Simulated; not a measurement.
# How long does HSE06 take for ZnIn27P27?

The system is a supercell of composition ZnIn27P27 with a charge of +1 per cell. A run at the HSE06 level (55 atoms, 1×1×1 shifted k mesh) took 84 s, on one NVIDIA H100 GPU and 2 threads of an AMD EPYC 7R13 (Zen 3), building on an earlier run. Every run below took under five minutes.

Cell: 55 atoms, edges of 12.533 Å, angles of 60°, 25.31 Å³ per atom. Single points with forces, run with an electronic-structure code. Settings: spin-polarised; total moment held. Each one ran with one NVIDIA H100 GPU and 2 threads of an AMD EPYC 7R13 (Zen 3).

| Method | Basis | k mesh | Gap (eV) | Largest force (eV/Å) | Net moment (μB) | Wall time | Notes |
| --- | --- | --- | --- | --- | --- | --- | --- |
| r²SCAN | PAW (an earlier set), 500 eV | 2×2×2 shifted | 0.16 | 0.100 | 1.00 | 25 s |  |
| HSE06 | PAW (an earlier set), 420 eV | 1×1×1 shifted | – | 0.130 | – | 84 s | started from an earlier run; also populations, field gradients and analysis of states |

No cost ratio is given, since the runs differ in settings. At one k point in this cell, the results of HSE06 may be off.

Times are wall-clock times, each measured once on a shared host, where other jobs can slow it. Other jobs may have used the GPU too. The times of the program are those of a development build of December 2026. With spin, its times can include a search for a lower state. Gaps lie between the cell's highest filled and lowest empty level on the k mesh. The results hold for the settings shown, and need not be converged.
